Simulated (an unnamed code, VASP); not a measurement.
# How long does HSE06 take for BaMg3F8?

The system is a crystal of composition BaMg3F8. A run at the HSE06 level (12 atoms, 2×2×4 k mesh) finished in 35 s in the unnamed code, on one NVIDIA H100 GPU and 2 threads of an AMD EPYC 7R13 (Zen 3).

Cell: 12 atoms, space group Cmmm, edges of 6.785, 6.785 and 3.399 Å, angles of 90°, 90° and 110.2°, 12.24 Å³ per atom. Single points with forces, stress and bands on a path, computed with the unnamed code. Settings: no spin polarisation. Each run used one NVIDIA H100 GPU and 2 threads of an AMD EPYC 7R13 (Zen 3).

| Method | Basis | k mesh | Gap (eV) | Pressure (GPa) | Largest force (eV/Å) | Wall time | Notes |
| --- | --- | --- | --- | --- | --- | --- | --- |
| PBE | PAW, 420 eV | 4×4×8 | 4.79 | 3.7 | 0.102 | 10 s |  |
| r²SCAN | PAW, 500 eV | 4×4×8 | 5.39 | 0.0 | 0.002 | 11 s |  |
| HSE06 | PAW, 420 eV | 2×2×4 | 6.74 | 0.6 | 0.109 | 35 s |  |
| PBE0 | PAW, 420 eV | 2×2×4 | 7.51 | 0.6 | 0.107 | 32 s | also fields on a grid |

No ratio to PBE is drawn for r²SCAN, HSE06 or PBE0, since the runs differ in settings.

Starting cell: 12 atoms, space group Cmmm, edges of 6.873, 6.873 and 3.446 Å, angles of 90°, 90° and 109.7°, 12.77 Å³ per atom. Relaxations of cell and atoms, run with VASP 6.6.1. Settings: a 4×4×6 k mesh; no spin polarisation.

| Method | Basis | Relaxed volume (Å³/atom) | Gap (eV) |
| --- | --- | --- | --- |
| PBEsol | PAW (Ba_sv, F, Mg), 600 eV | 12.22 | 4.61 |
| r²SCAN | PAW (Ba_sv, F, Mg), 660 eV | 12.20 | 5.12 |

Each step of the r²SCAN (VASP) run was launched with `mpirun -np 1 vasp_std > vasp.out`.

Each time is the wall time of a single run on a host shared with other jobs, which makes it rough. Other jobs may have used the GPU too. The times of the unnamed code are those of a development build of December 2026. Gaps are read on the k mesh, which can miss the band edges. The results hold for the settings shown, and need not be converged.
